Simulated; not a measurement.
# What PBE and PBE0 cost for Rb2NaYF6

The system is a crystal of composition Rb2NaYF6. A run at the PBE0 level (10 atoms, 4×4×4 k mesh) took 40 s, on 4 threads of an Intel Xeon Platinum 8488C (Sapphire Rapids).

Starting cell: 10 atoms, space group Fm-3m, edges of 6.290 Å, angles of 60°, 17.59 Å³ per atom. Relaxations of cell and atoms, computed with an electronic-structure code. Settings: a 6×6×6 k mesh; no spin polarisation.

| Method | Basis | Relaxed volume (Å³/atom) | Gap (eV) | Wall time | Hardware | Notes |
| --- | --- | --- | --- | --- | --- | --- |
| PBE | PAW, 420 eV | 18.25 | 6.49 | 37 s | 2 threads, Arm Neoverse V1 | also fields on a grid |
| r²SCAN | PAW (an earlier set), 500 eV | 17.19 | 7.61 | 14 s | 4 threads, Intel Xeon Platinum 8488C (Sapphire Rapids) |  |

No cost ratio is given, since the runs differ in hardware and settings.

Another cell: 10 atoms, space group Fm-3m, edges of 6.242 Å, angles of 60°, 17.19 Å³ per atom. Single point with forces, stress, DOS, Bader charges, populations and fields on a grid, computed with an electronic-structure code. Settings: plane waves to 420 eV with PAW (an earlier set); a 4×4×4 k mesh; no spin polarisation. PBE0 took 40 s on 4 threads of an Intel Xeon Platinum 8488C (Sapphire Rapids). Result: gap 9.62 eV, pressure 0.8 GPa, largest force 0.144 eV/Å.

The PBE0 run was launched with `dft run input.yaml --threads 4 --pin off --max-ram 10240MiB --backend cpu --events-out ev --progress --plain --runs-dir out`.

Times are wall-clock times, each measured once on a host shared with other jobs, which makes it rough. The times of the program are those of a development build of December 2026. Gaps are read on the k mesh, which can miss the band edges. Results belong to these settings; their convergence is not shown here.
